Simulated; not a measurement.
What PBE and r²SCAN cost for TiMo23S48

The system is a supercell of composition TiMo23S48 with a charge of −1 per cell. A run at the r²SCAN level (72 atoms, 1×1×1 shifted k mesh) took 14 s, on one NVIDIA H100 GPU and 4 threads of an AMD EPYC 7R13 (Zen 3).

Cell: 72 atoms, edges of 10.816, 10.816 and 12.083 Å, angles of 90°, 90° and 120°, 17.00 Å³ per atom. Single points with forces, computed with an electronic-structure code. Settings: spin-polarised; total moment held. Each one ran with one NVIDIA H100 GPU and 4 threads of an AMD EPYC 7R13 (Zen 3).

Method  Basis                         k mesh         Gap (eV)  Largest force (eV/Å)  Net moment (μB)  Wall time  Notes
PBE     PAW (an earlier set), 420 eV  2×2×2 shifted  none      0.064                 1.00             23 s       started from an earlier run; also populations, field gradients and analysis of states
r²SCAN  PAW (an earlier set), 500 eV  1×1×1 shifted  0.21      0.206                 1.00             14 s

No ratio is drawn from the two times, since the runs differ in settings.

Each time is the wall time of a single run on a shared host, where other jobs can slow it. Other jobs may have used the GPU too. The program was a development build of December 2026, and later builds may differ in speed. With spin, its times can include a search for a lower state. Gaps lie between the cell's highest filled and lowest empty level on the k mesh. Some runs may not have reached the lowest state. The results hold for the settings shown, and need not be converged.
